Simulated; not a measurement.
# Pd2H2: results and run times by method

Pd2H2 has 4 atoms, and is taken here as neutral and with spin multiplicity 3, which need not be its ground state. A run at the CCSD(T)/def2-TZVPP level (140 basis functions) finished in 3.0 min, on 4 threads of an Arm Neoverse V1, building on an earlier run.

Neighbour distances: Pd–Pd 2.45 Å, Pd–H 1.79 Å. Single points, run with an electronic-structure code. Settings: unrestricted; no search from other starts; core potential; started from an earlier run. Hardware for each run: 4 threads of an Arm Neoverse V1.

| Method | Basis | Energy (hartree) | Correlation energy (hartree) | Wall time | Notes |
| --- | --- | --- | --- | --- | --- |
| PBE-D4 | def2-TZVP (92 functions) | −257.00129 | – | 3.6 s |  |
| r²SCAN-D4 | def2-TZVP (92 functions) | −257.04169 | – | 11 s |  |
| HSE06-D4 | def2-TZVP (92 functions) | −256.93125 | – | 4.3 s |  |
| ωB97M-V | def2-TZVP (92 functions) | −256.78808 | – | 25 s |  |
| ωB97X-V | def2-TZVP (92 functions) | −256.87848 | – | 19 s |  |
| B2PLYP | def2-TZVP (92 functions) | −256.64998 | – | 3.4 s | no frozen orbitals |
| MP2 | def2-TZVP (92 functions) | −256.15767 | −0.94682 | 0.85 s | no frozen orbitals |
| RPA@PBE | def2-TZVP (92 functions) | −256.46238 | −1.38976 | 3.0 s | no frozen orbitals |
| CCSD(T) | def2-TZVPP (140 functions) | −256.52778 | −1.31037 | 3.0 min | no frozen orbitals |

No ratio to PBE-D4/def2-TZVP is drawn for the higher levels, because of different settings or a start from an earlier run.

The CCSD(T)/def2-TZVPP run was launched with `dft run in.yaml --threads 4 --pin off --events-out ev --progress --plain --max-ram 3916MiB`.

Each time is the wall time of a single run on a shared host, where other jobs can slow it. The program was a development build of December 2026, and later builds may differ in speed. The results hold for the settings shown, and need not be converged.
